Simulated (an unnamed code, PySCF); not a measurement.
# Timings for C5H8S: CCSD(T) and more

C5H8S (SMILES C#CC(C)(C)S) has 14 atoms, and is taken here as neutral and with spin multiplicity 1. A run at the CCSD(T)/def2-SVP level (128 basis functions) needed 57 s in the unnamed code, on 2 threads of an AMD EPYC (Zen 3).

Neighbour distances: C–S 1.87 Å, C–C 1.21 to 1.54 Å, S–H 1.35 Å, C–H 1.07 to 1.10 Å. Single points, run with the unnamed code. Hardware for each run: 2 threads of an AMD EPYC (Zen 3).
- PBE0 (def2-SVPD, 191 functions; also forces): 20 s; energy −592.83497 hartree, HOMO–LUMO gap 6.77 eV, dipole 1.42 D
- MP2 (def2-TZVPP, 309 functions; 10 frozen orbitals): 31 s; energy −592.55021 hartree, correlation energy −1.00833 hartree
- CCSD(T) (def2-SVP, 128 functions; 10 frozen orbitals): 57 s; energy −592.10393 hartree, correlation energy −0.91268 hartree

No ratio to PBE0/def2-SVPD is drawn for MP2/def2-TZVPP or CCSD(T)/def2-SVP, since the runs differ in settings.

Another geometry was used too. Neighbour distances: C–S 1.87 Å, C–C 1.20 to 1.53 Å, S–H 1.33 Å, C–H 1.05 to 1.09 Å. NMR calculations with field gradients, run with PySCF 2.14.0 (with in-house routines). Settings: pcSseg-1 (149 functions); density fitting. Each one ran with 1 thread of an Arm Neoverse V2.
- HCTH407 (also a triplet excitation): mean C shielding 128.6 ppm, mean H shielding 29.86 ppm, HOMO–LUMO gap 4.69 eV
- PBE0: mean C shielding 130.1 ppm, mean H shielding 29.86 ppm, HOMO–LUMO gap 6.86 eV

Neighbour distances: C–S 1.87 Å, C–C 1.20 to 1.53 Å, S–H 1.33 Å, C–H 1.05 to 1.09 Å. Single point, computed with the unnamed code. Settings: def2-SVP (128 functions); no search from other starts. r²SCAN-D4 took 6.6 s on 2 threads of an AMD EPYC (Zen 3). Result: energy −593.04743 hartree, HOMO–LUMO gap 5.17 eV.

The CCSD(T)/def2-SVP run was launched with `dft run input.yaml --threads 2 --pin off --max-ram 5220MiB --events-out events.jsonl --progress --plain --runs-dir runs`.

Each time is the wall time of a single run on a host shared with other jobs, which makes it rough. The times of the unnamed code are those of a development build of December 2026. Unless noted, its times include a search for a lower state from other starts. Results belong to these settings; their convergence is not shown here.
